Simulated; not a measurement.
Timings for TeOCl2: PBE, PBE0 and more

TeOCl2 has 4 atoms, and is taken here with a charge of −1 and with spin multiplicity 2. A run at the PBE0-D4/def2-TZVPD level (191 basis functions) needed 11 s, on 4 threads of an Arm Neoverse V1, building on an earlier run. Every run below took under a minute.

Neighbour distances: Te–Cl 2.42 Å, Te–O 1.83 Å. Single points, computed with an electronic-structure code. Settings: def2-TZVPD (191 functions); unrestricted; no search from other starts; core potential; started from an earlier run. Each run used 4 threads of an Arm Neoverse V1.

Method     Energy (hartree)  Wall time
PBE-D4     −1263.34775       3.1 s
r²SCAN-D4  −1263.79671       8.0 s
PBE0-D4    −1263.41244       11 s

No ratio to PBE-D4 is drawn for r²SCAN-D4 or PBE0-D4, because of a start from an earlier run. The highest filled level lies above zero in at least one run, where the extra charge is then held only by the finite basis.

The PBE0-D4 run was launched with:
    dft run in.yaml --threads 4 --pin off --events-out ev --progress --plain --max-ram 3916MiB

Times are wall-clock times, each measured once on a host shared with other jobs, which makes it rough. The times of the program are those of a development build of December 2026. Results belong to these settings; their convergence is not shown here.
